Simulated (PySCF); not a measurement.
# How long does PBE0 take for C12H12Si?

C12H12Si (SMILES c1ccc([SiH2]c2ccccc2)cc1) has 25 atoms, and is taken here as neutral and with spin multiplicity 1. An NMR calculation at the PBE0/pcSseg-1 level (288 basis functions) needed 39 s in PySCF, on 2 threads of an AMD EPYC 9R14 (Zen 4). Every run below took under a minute.

Neighbour distances: Si–C 1.88 Å, C–C 1.39 to 1.40 Å, Si–H 1.50 Å, C–H 1.09 Å. NMR calculations, computed with PySCF 2.14.0 (with in-house routines). Settings: pcSseg-1 (288 functions); density fitting. Each run used 2 threads of an AMD EPYC 9R14 (Zen 4).

| Method | Mean C shielding (ppm) | Mean H shielding (ppm) | HOMO–LUMO gap (eV) | Wall time | Notes |
| --- | --- | --- | --- | --- | --- |
| KT2 | 56.4 | 24.23 | 4.68 | 47 s |  |
| PBE0 | 46.9 | 24.07 | 6.52 | 39 s | also field gradients |

No cost ratio is given, since the runs differ in settings.

Each time is the wall time of a single run on a host shared with other jobs, which makes it rough. Results belong to these settings; their convergence is not shown here.
